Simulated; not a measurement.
# How long does PBE0 take for C6H10Si?

C6H10Si has 17 atoms, and is taken here as neutral and with spin multiplicity 3, which need not be its ground state. A run at the PBE0-D4/def2-TZVP level (283 basis functions) finished in 37 s, on 4 threads of an Intel Xeon at 2.5 GHz.

Neighbour distances: Si–C 1.88 Å, C–C 1.34 Å, Si–H 1.49 Å, C–H 1.10 Å. Single points, run with an electronic-structure code. Settings: def2-TZVP (283 functions); unrestricted; no search from other starts. Each run used 4 threads of an Intel Xeon at 2.5 GHz.

| Method | Energy (hartree) | Wall time | Notes |
| --- | --- | --- | --- |
| PBE-D4 | −523.56167 | 16 s | started from an earlier run |
| r²SCAN-D4 | −523.86237 | 25 s | started from an earlier run |
| PBE0-D4 | −523.62249 | 37 s |  |

No ratio to PBE-D4 is drawn for r²SCAN-D4 or PBE0-D4, because of different settings or a start from an earlier run.

The PBE0-D4 run was launched with `dft run in.yaml --threads 4 --pin off --events-out ev --progress --plain --max-ram 4787MiB`.

Each time is the wall time of a single run on a host shared with other jobs, which makes it rough. The times of the program are those of a development build of December 2026. Results belong to these settings; their convergence is not shown here.
